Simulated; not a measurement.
# In4Sn: results and run times by method

In4Sn has 5 atoms, and is taken here as neutral and with spin multiplicity 1. A run at the CCSD(T)/def2-SVP level (130 basis functions) took 67 s, on 4 threads of an Arm Neoverse V1, building on an earlier run. Every run below took under five minutes.

Neighbour distances: In–Sn 2.75 to 3.36 Å, In–In 2.83 to 3.47 Å. Single points, run with an electronic-structure code. Settings: no search from other starts; core potential; started from an earlier run. Each run used 4 threads of an Arm Neoverse V1.
- PBE-D4 (def2-TZVP, 250 functions; also forces): 6.0 s; energy −975.01797 hartree, HOMO–LUMO gap 0.87 eV, dipole 2.47 D
- r²SCAN-D4 (def2-TZVP, 250 functions): 11 s; energy −975.34306 hartree, HOMO–LUMO gap 1.01 eV
- B3LYP-D4 (def2-TZVP, 250 functions): 12 s; energy −975.33664 hartree, HOMO–LUMO gap 1.67 eV
- LC-ωPBE (def2-TZVP, 250 functions): 15 s; energy −975.01342 hartree, HOMO–LUMO gap 4.90 eV
- PBE0-D4 (def2-TZVP, 250 functions): 11 s; energy −974.99213 hartree, HOMO–LUMO gap 1.91 eV
- CCSD(T) (def2-SVP, 130 functions; 20 frozen orbitals): 67 s; energy −970.74808 hartree, correlation energy −0.50634 hartree

No ratio to PBE-D4/def2-TZVP is drawn for the higher levels, since the runs differ in settings.

The CCSD(T)/def2-SVP run was launched with `dft run in.yaml --threads 4 --pin off --events-out ev --progress --plain --max-ram 4787MiB`.

Each time is the wall time of a single run on a host shared with other jobs, which makes it rough. The times of the program are those of a development build of December 2026. Results belong to these settings; their convergence is not shown here.
